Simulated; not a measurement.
What B3LYP and PBE0 cost for CH6BOSb

CH6BOSb (SMILES C[B](O)[SbH2]) has 10 atoms, and is taken here as neutral and with spin multiplicity 1. A geometry optimisation at the PBE0-D4/def2-SVPD level (143 basis functions) took 56 s, on 2 threads of an AMD EPYC 9R45 (Zen 5). Every run below took under a minute.

Neighbour distances at the start include: B–Sb 2.28 Å, B–O 1.45 Å, B–C 1.53 Å, Sb–H 1.73 to 1.84 Å. Geometry optimisation, run with an electronic-structure code. Settings: def2-SVPD (143 functions); core potential. PBE0-D4 took 56 s on 2 threads of an AMD EPYC 9R45 (Zen 5). Result: energy −381.82961 hartree, dipole 0.40 D.

Neighbour distances at the start include: B–Sb 2.28 Å, B–O 1.45 Å, B–C 1.53 Å, Sb–H 1.73 to 1.84 Å. Geometry optimisation, run with an electronic-structure code. Settings: def2-SVP (98 functions); core potential. B3LYP-D4 took 53 s on 2 threads of an AMD EPYC 9R45 (Zen 5). Result: energy −382.07293 hartree, dipole 0.64 D.

The PBE0-D4/def2-SVPD run was launched with:
    dft run input.yaml --threads 2 --pin off --max-ram 3072MiB --backend cpu --events-out ev --progress --plain --runs-dir out

Each time is the wall time of a single run on a shared host, where other jobs can slow it. The program was a development build of December 2026, and later builds may differ in speed. Unless noted, its times include a search for a lower state from other starts. The results hold for the settings shown, and need not be converged.
